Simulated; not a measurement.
# LiBNF: results and run times by method

LiBNF (SMILES [Li][N]=BF) has 4 atoms, and is taken here as neutral and with spin multiplicity 1. A run at the CCSD(T)/def2-TZVPP level (112 basis functions) took 18 s, on 1 thread of an AMD EPYC (Zen 3). Every run below took under a minute.

Neighbour distances: B–F 1.31 Å, B–N 1.27 Å, Li–N 1.72 Å. Single points, run with an electronic-structure code. Each run used 1 thread of an AMD EPYC (Zen 3).

| Method | Basis | Energy (hartree) | Correlation energy (hartree) | HOMO–LUMO gap (eV) | Dipole (D) | Wall time | Notes |
| --- | --- | --- | --- | --- | --- | --- | --- |
| PBE0 | def2-TZVPD (131 functions) | −186.90750 | – | 5.20 | 5.93 | 7.2 s | also forces |
| CCSD(T) | def2-TZVPP (112 functions) | −186.78488 | −0.60574 | – | – | 18 s | 3 frozen orbitals |

No cost ratio is given, since the runs differ in settings. A busy host probably lengthened the run of CCSD(T)/def2-TZVPP.

Another geometry was used too. Neighbour distances: B–F 1.31 Å, B–N 1.26 Å, Li–N 1.69 Å. Single point, computed with an electronic-structure code. Settings: def2-SVP (51 functions); no search from other starts. r²SCAN-D4 took 3.9 s on 1 thread of an AMD EPYC (Zen 3). Result: energy −186.80550 hartree.

A busy host probably lengthened the run of r²SCAN-D4.

The CCSD(T)/def2-TZVPP run was launched with `dft run input.yaml --threads 1 --pin off --max-ram 2610MiB --events-out events.jsonl --progress --plain --runs-dir runs`.

Each time is the wall time of a single run on a shared host, where other jobs can slow it. The times of the program are those of a development build of December 2026. Unless noted, its times include a search for a lower state from other starts. Results belong to these settings; their convergence is not shown here.
